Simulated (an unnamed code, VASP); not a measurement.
# H6Cl6 at 2 levels of theory: results, times and hardware

The system is a disordered cell of composition H6Cl6. A relaxation of the atoms at the r²SCAN level (12 atoms, 1×1×1 k mesh) finished in 2.6 min in the unnamed code, on 1 thread of an Arm Neoverse V1.

Starting cell: 12 atoms, edges of 6.739 Å, angles of 90°, 25.50 Å³ per atom. Relaxation of the atoms, computed with the unnamed code. Settings: plane waves to 500 eV with PAW; a 1×1×1 k mesh; no spin polarisation. r²SCAN took 2.6 min on 1 thread of an Arm Neoverse V1. Result: gap 6.27 eV.

Another structure of this composition: 12 atoms, edges of 6.506 Å, angles of 90°, 22.95 Å³ per atom. Single point with forces, stress and fields on a grid, computed with VASP 6.6.1. Settings: plane waves to 1000 eV with PAW (Cl, H_h); a 1×1×1 k mesh; no spin polarisation; PBE with 1 MPI rank on an Intel Xeon Platinum 8259CL (Cascade Lake). Result: pressure 0.6 GPa, largest force 0.376 eV/Å.

The r²SCAN run was launched with `dft run input.yaml --threads 1 --pin off --max-ram 3072MiB --backend cpu --events-out ev --progress --plain --runs-dir out`.

Each time is the wall time of a single run on a shared host, where other jobs can slow it. The times of the unnamed code are those of a development build of December 2026. Gaps lie between the cell's highest filled and lowest empty level on the k mesh. The 1×1×1 mesh is coarse, and a denser one would cost more. The results hold for the settings shown, and need not be converged.
